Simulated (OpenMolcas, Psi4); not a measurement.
# How long does CCSD(T) take for Si2NH6Cl?

Si2NH6Cl (SMILES N[SiH]([SiH3])Cl) has 10 atoms, and is taken here as neutral and with spin multiplicity 3, which need not be its ground state. A run at the CCSD(T)/6-31G* level (80 basis functions) needed 1.9 min in Psi4, on 1 thread of an Intel Xeon Platinum 8259CL (Cascade Lake). Every run below took under ten minutes.

Neighbour distances include: Si–Cl 2.08 Å, Si–Si 2.34 Å, Si–N 1.71 Å, Si–H 1.48 to 1.49 Å. Single points, computed with Psi4 1.11. Settings: 6-31G* (80 functions); unrestricted.

| Method | Energy (hartree) | Correlation energy (hartree) | Dipole (D) | Wall time | Hardware | Notes |
| --- | --- | --- | --- | --- | --- | --- |
| PBE | −1096.77253 | – | 2.25 | 33 s | 1 thread, Intel Xeon 6975P-C (Granite Rapids) | also forces |
| r²SCAN | −1097.21708 | – | 2.56 | 69 s | 1 thread, Intel Xeon 6975P-C (Granite Rapids) | also forces |
| HF | −1095.07385 | – | 2.16 | 6.0 s | 1 thread, Intel Xeon Platinum 8259CL (Cascade Lake) |  |
| B3LYP | −1097.38219 | – | 2.39 | 31 s | 1 thread, AMD EPYC 9R45 (Zen 5) |  |
| PBE0 | −1096.86508 | – | 2.40 | 29 s | 1 thread, AMD EPYC 9R45 (Zen 5) |  |
| ωB97M-V | −1097.21368 | – | 2.07 | 9.2 min | 1 thread, Intel Xeon Platinum 8488C (Sapphire Rapids) |  |
| DSD-PBEP86 | −1096.23074 | – | – | 26 s | 1 thread, AMD EPYC 9R45 (Zen 5) | 16 frozen orbitals; density fitting for correlation |
| MP2 | −1095.51818 | −0.44434 | – | 9.9 s | 1 thread, Intel Xeon Platinum 8259CL (Cascade Lake) | 16 frozen orbitals |
| MP3 | −1095.56060 | −0.48675 | – | 6.6 s | 1 thread, AMD EPYC 9R45 (Zen 5) | 16 frozen orbitals |
| CCSD | −1095.57548 | −0.50163 | – | 77 s | 1 thread, Intel Xeon Platinum 8259CL (Cascade Lake) | 16 frozen orbitals |
| CCSD(T) | −1095.59031 | −0.51646 | – | 1.9 min | 1 thread, Intel Xeon Platinum 8259CL (Cascade Lake) | 16 frozen orbitals |

At the same numerical settings on the same kind of machine, CCSD(T) took about 11 times as long as MP2. No ratio to MP2 is drawn for MP3, since the runs differ in hardware. MP2 gives 86 % of the correlation energy of CCSD(T). The T1 diagnostic reaches 0.049, so coupled cluster is less dependable here than usual.

The geometry is the same as above. Single points, run with OpenMolcas 26.06. Settings: 6-31G* (80 functions). Hardware for each run: 1 thread of an Intel Xeon 6975P-C (Granite Rapids).

| Method | Energy (hartree) | Dipole (D) | Notes |
| --- | --- | --- | --- |
| PBE | −1096.77253 | 2.25 | unrestricted |
| r²SCAN | −1097.21718 | 2.56 | unrestricted |
| HF | −1095.08848 | 4.09 | unrestricted |
| PBE0 | −1096.86508 | 2.40 | unrestricted |
| CCSD(T) | −1095.58903 | – | 16 frozen orbitals; restricted open-shell |

The CCSD(T) (Psi4) run was launched with `psi4 -n 1 job.dat job.out`.

Times are wall-clock times, each measured once on a shared host, where other jobs can slow it. Results belong to these settings; their convergence is not shown here.
